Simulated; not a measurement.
The cost of calculations on Si18H28

Si18H28 has 46 atoms, and is taken here as neutral and with spin multiplicity 3, which need not be its ground state. A run at the RPA@PBE/def2-SVP level (464 basis functions) took 23 s, on one NVIDIA H100 GPU and 2 threads of an AMD EPYC 7R13 (Zen 3), building on an earlier run. Every run below took under a minute.

Neighbour distances: Si–Si 2.35 to 2.72 Å, Si–H 1.51 Å. Single points, run with an electronic-structure code. Settings: unrestricted; no search from other starts; started from an earlier run. Each one ran with one NVIDIA H100 GPU and 2 threads of an AMD EPYC 7R13 (Zen 3).

Method      Basis                      Energy (hartree)  Correlation energy (hartree)  Wall time  Notes
PBE-D4      def2-TZVP (834 functions)  −5225.29236       –                             20 s       density fitting
r²SCAN-D4   def2-TZVP (834 functions)  −5227.45458       –                             17 s       density fitting
HF          def2-TZVP (834 functions)  −5217.12293       –                             16 s       density fitting
BHLYP-D4    def2-TZVP (834 functions)  −5227.95037       –                             18 s       density fitting
PBE0-D4     def2-TZVP (834 functions)  −5225.80217       –                             19 s       density fitting
r²SCANh-D4  def2-TZVP (834 functions)  −5227.42679       –                             21 s       density fitting
MP2         def2-SVP (464 functions)   −5217.16204       −1.83780                      17 s       90 frozen orbitals
RPA@PBE     def2-SVP (464 functions)   −5218.57077       −3.46988                      23 s       90 frozen orbitals

No ratio to PBE-D4/def2-TZVP is drawn for the higher levels, because of different settings or a start from an earlier run. A busy host probably lengthened the runs of PBE-D4/def2-TZVP, HF/def2-TZVP and PBE0-D4/def2-TZVP.

The RPA@PBE/def2-SVP run was launched with:
    dft run in.yaml --threads 2 --pin off --events-out ev --progress --plain --max-ram 32768MiB --backend cuda --devices 0, --max-vram 18GiB

Each time is the wall time of a single run on a host shared with other jobs, which makes it rough. Other jobs may have used the GPU too. The times of the program are those of a development build of December 2026. Results belong to these settings; their convergence is not shown here.
